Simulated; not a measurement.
# C2H6F2Si2: results and run times by method

C2H6F2Si2 (SMILES C=C[Si](F)(F)[SiH3]) has 12 atoms, and is taken here as neutral and with spin multiplicity 1. A run at the CCSD(T)/def2-TZVPP level (292 basis functions) needed 7.0 s, on one NVIDIA H100 GPU and 2 threads of an AMD EPYC 7R13 (Zen 3). Every run below took under ten seconds.

Neighbour distances include: Si–Si 2.34 Å, Si–F 1.60 Å, Si–C 1.84 Å, C–C 1.33 Å. Single points, computed with an electronic-structure code. Hardware for each run: one NVIDIA H100 GPU and 2 threads of an AMD EPYC 7R13 (Zen 3).

| Method | Basis | Energy (hartree) | Correlation energy (hartree) | HOMO–LUMO gap (eV) | Dipole (D) | Wall time | Notes |
| --- | --- | --- | --- | --- | --- | --- | --- |
| PBE-D4 | def2-TZVPP (292 functions) | −858.15126 | – | 4.83 | 1.97 | 4.1 s | also forces |
| r²SCAN-D4 | def2-TZVPP (292 functions) | −858.56550 | – | 5.28 | 2.02 | 3.6 s | also forces |
| PBE0-D4 | def2-TZVPP (292 functions) | −858.21883 | – | 6.96 | – | 3.0 s |  |
| ωB97M-V | def2-TZVPP (292 functions) | −858.61336 | – | 11.05 | 2.04 | 7.0 s | also forces |
| ωB97X-V | def2-TZVPP (292 functions) | −858.56425 | – | 11.42 | – | 5.5 s |  |
| B2PLYP | def2-TZVPP (292 functions) | −858.32904 | – | – | – | 3.8 s | 14 frozen orbitals |
| MP2 | def2-QZVPP (548 functions) | −857.41493 | −1.14562 | – | – | 4.8 s | 14 frozen orbitals |
| CCSD(T) | def2-TZVPP (292 functions) | −857.38286 | −1.14496 | – | – | 7.0 s | 14 frozen orbitals |

No ratio to PBE-D4/def2-TZVPP is drawn for the higher levels, because of different settings or a GPU on a shared host.

The CCSD(T)/def2-TZVPP run was launched with `dft run in.yaml --threads 2 --pin off --events-out ev --progress --plain --max-ram 22528MiB --backend cuda --devices 0, --max-vram 18GiB`.

Each time is the wall time of a single run on a shared host, where other jobs can slow it. Other jobs may have used the GPU too. The program was a development build of December 2026, and later builds may differ in speed. Unless noted, its times include a search for a lower state from other starts. The results hold for the settings shown, and need not be converged.
